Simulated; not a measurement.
Ga13P13H30 at 2 levels of theory: results, times and hardware

Ga13P13H30 has 56 atoms, and is taken here with a charge of −1 and with spin multiplicity 2. A run at the PBE0-D4/def2-TZVP level (1285 basis functions) finished in 51 s, on one NVIDIA H100 GPU and 11 threads of an AMD EPYC 7R13 (Zen 3). Every run below took under a minute.

Neighbour distances: Ga–P 2.33 to 2.43 Å, Ga–H 1.57 to 1.58 Å, P–H 1.43 Å. Single points, run with an electronic-structure code. Settings: def2-TZVP (1285 functions); unrestricted; no search from other starts; density fitting. Each one ran with one NVIDIA H100 GPU and 11 threads of an AMD EPYC 7R13 (Zen 3).

Method   Energy (hartree)  Wall time  Notes
PBE-D4   −29473.93527      27 s       started from an earlier run
PBE0-D4  −29474.85762      51 s

No ratio is drawn from the two times, since the runs differ in settings. The highest filled level lies above zero in at least one run, where the extra charge is then held only by the finite basis.

The PBE0-D4 run was launched with:
    dft run in.yaml --threads 11 --pin off --events-out ev --progress --plain --max-ram 174080MiB --backend cuda --devices 0, --max-vram 75GiB

Times are wall-clock times, each measured once on a host shared with other jobs, which makes it rough. The program was a development build of December 2026, and later builds may differ in speed. The results hold for the settings shown, and need not be converged.
